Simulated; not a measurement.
What PBE and MP2 cost for Ga3N4

Ga3N4 has 7 atoms, and is taken here with a charge of −1 and with spin multiplicity 1. A run at the MP2/def2-TZVPD level (310 basis functions) needed 84 s, on 4 threads of an Arm Neoverse V1, building on an earlier run. Every run below took under five minutes.

Neighbour distances: Ga–Ga 2.56 to 2.84 Å, Ga–N 1.80 to 1.96 Å. Single points, computed with an electronic-structure code. Settings: def2-TZVPD (310 functions); no search from other starts; started from an earlier run. Each run used 4 threads of an Arm Neoverse V1.

Method     Energy (hartree)  Correlation energy (hartree)  HOMO–LUMO gap (eV)  Wall time  Notes
BLYP-D4    −5993.73776       –                             –                   9.5 s
PBE-D4     −5992.43133       –                             –                   11 s       also forces
r²SCAN-D4  −5993.36837       –                             –                   18 s
HF         −5987.39871       –                             8.11                32 s
PBE0-D4    −5992.48917       –                             1.67                81 s
MP2        −5988.90245       −1.50364                      –                   84 s       31 frozen orbitals

No ratio to PBE-D4 is drawn for r²SCAN-D4, PBE0-D4 or MP2, since the runs differ in settings.

The MP2 run was launched with:
    dft run in.yaml --threads 4 --pin off --events-out ev --progress --plain --max-ram 4787MiB

Each time is the wall time of a single run on a host shared with other jobs, which makes it rough. The times of the program are those of a development build of December 2026. Results belong to these settings; their convergence is not shown here.
